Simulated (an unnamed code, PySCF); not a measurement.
C5H4O: results and run times by method

C5H4O (SMILES C#CCC=C=O) has 10 atoms, and is taken here as neutral and with spin multiplicity 1. A TDDFT calculation at the PBE0/def2-SVPD level (155 basis functions) needed 14 s in PySCF, on 1 thread of an Arm Neoverse V1.

Neighbour distances: C–O 1.16 Å, C–C 1.20 to 1.52 Å, C–H 1.05 to 1.09 Å. TDDFT calculations with polarisability, run with PySCF 2.14.0 (with in-house routines). Settings: def2-SVPD (155 functions); density fitting. Hardware for each run: 1 thread of an Arm Neoverse V1.

Method  Lowest singlet excitation (eV)  HOMO–LUMO gap (eV)  Wall time  Notes
BLYP    3.50                            3.39                16 s       3 singlets and 2 triplets; Tamm–Dancoff
PBE0    3.65                            5.76                14 s       6 singlets and 2 triplets

No cost ratio is given, since the runs differ in settings.

Neighbour distances: C–O 1.16 Å, C–C 1.20 to 1.52 Å, C–H 1.05 to 1.09 Å. Single point, run with the unnamed code. Settings: def2-SVP (104 functions); no search from other starts. r²SCAN-D4 result: energy −267.69298 hartree.

The r²SCAN-D4/def2-SVP run was launched with:
    dft run input.yaml --threads 2 --pin off --max-ram 4350MiB --events-out events.jsonl --progress --plain --runs-dir runs

Times are wall-clock times, each measured once on a host shared with other jobs, which makes it rough. The unnamed code was a development build of December 2026. Results belong to these settings; their convergence is not shown here.
